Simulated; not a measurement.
# CH7GeNSi2: results and run times by method

CH7GeNSi2 (SMILES N#[C][GeH2][SiH2][SiH3]) has 12 atoms, and is taken here as neutral and with spin multiplicity 1. A run at the CCSD(T)/def2-SVP level (131 basis functions) finished in 37 s, on 2 threads of an Intel Xeon at 2.5 GHz (Skylake/Cascade Lake). Every run below took under a minute.

Neighbour distances include: Ge–Si 2.38 Å, Ge–C 1.93 Å, Si–Si 2.35 Å, C–N 1.17 Å. Single points, computed with an electronic-structure code. Hardware for each run: 2 threads of an Intel Xeon at 2.5 GHz (Skylake/Cascade Lake).

| Method | Basis | Energy (hartree) | Correlation energy (hartree) | Wall time | Notes |
| --- | --- | --- | --- | --- | --- |
| MP2 | def2-TZVPP (292 functions) | −2750.52311 | −0.84779 | 26 s | 21 frozen orbitals |
| CCSD(T) | def2-SVP (131 functions) | −2749.88680 | −0.79189 | 37 s | 21 frozen orbitals |

No cost ratio is given, since the runs differ in settings.

Another geometry was used too. Neighbour distances include: Ge–Si 2.36 Å, Ge–C 1.91 Å, Si–Si 2.32 Å, C–N 1.15 Å. Single point, computed with an electronic-structure code. Settings: def2-SVP (131 functions); no search from other starts. r²SCAN-D4 took 4.5 s on 2 threads of an Intel Xeon at 2.5 GHz (Skylake/Cascade Lake). Result: energy −2752.39812 hartree, HOMO–LUMO gap 6.33 eV.

The CCSD(T)/def2-SVP run was launched with `dft run input.yaml --threads 2 --pin off --max-ram 5220MiB --events-out events.jsonl --progress --plain --runs-dir runs`.

Each time is the wall time of a single run on a shared host, where other jobs can slow it. The times of the program are those of a development build of December 2026. Unless noted, its times include a search for a lower state from other starts. The results hold for the settings shown, and need not be converged.
